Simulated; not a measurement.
# What r²SCAN and CCSD(T) cost for C6H8N2

C6H8N2 (SMILES N#CC1C=NCCC1) has 16 atoms, and is taken here as neutral and with spin multiplicity 1. A run at the CCSD(T)/def2-SVP level (152 basis functions) took 47 s, on 4 threads of an Arm Neoverse V1. Every run below took under a minute.

Neighbour distances: C–N 1.16 to 1.46 Å, C–C 1.47 to 1.54 Å, C–H 1.10 to 1.11 Å. Single points, computed with an electronic-structure code. Each run used 4 threads of an Arm Neoverse V1.
- MP2 (def2-TZVPP, 360 functions; 8 frozen orbitals): 13 s; energy −342.22540 hartree, correlation energy −1.36137 hartree
- CCSD(T) (def2-SVP, 152 functions; 8 frozen orbitals): 47 s; energy −341.70678 hartree, correlation energy −1.22425 hartree

No ratio is drawn from the two times, since the runs differ in settings.

Another geometry was used too. Neighbour distances: C–N 1.14 to 1.44 Å, C–C 1.44 to 1.54 Å, C–H 1.08 to 1.10 Å. Single point, run with an electronic-structure code. Settings: def2-SVP (152 functions); no search from other starts. r²SCAN-D4 took 2.2 s on 4 threads of an Arm Neoverse V1. Result: energy −342.46354 hartree.

The CCSD(T)/def2-SVP run was launched with `dft run input.yaml --threads 4 --pin off --max-ram 8700MiB --events-out events.jsonl --progress --plain --runs-dir runs`.

Times are wall-clock times, each measured once on a host shared with other jobs, which makes it rough. The program was a development build of December 2026, and later builds may differ in speed. Unless noted, its times include a search for a lower state from other starts. The results hold for the settings shown, and need not be converged.
